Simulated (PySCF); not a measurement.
# What ωB97X and LC-ωPBE cost for LiGaF3

LiGaF3 has 5 atoms, and is taken here with a charge of +1 and with spin multiplicity 1. A run at the LC-ωPBE/def2-TZVP level (155 basis functions) finished in 8.8 s in PySCF, on 1 thread of an Arm Neoverse V1. Every run below took under ten seconds.

Neighbour distances: Ga–F 1.71 to 1.81 Å, Li–F 1.73 Å. Single points, run with PySCF 2.14.0 (with in-house routines). Settings: def2-TZVP (155 functions); density fitting. Each run used 1 thread of an Arm Neoverse V1.

| Method | Energy (hartree) | HOMO–LUMO gap (eV) | Wall time |
| --- | --- | --- | --- |
| LC-ωPBE | −2231.53947 | 14.25 | 8.8 s |
| ωB97X-D3(BJ) | −2231.94476 | 13.81 | 4.8 s |

Times are wall-clock times, each measured once on a host shared with other jobs, which makes it rough. Results belong to these settings; their convergence is not shown here.
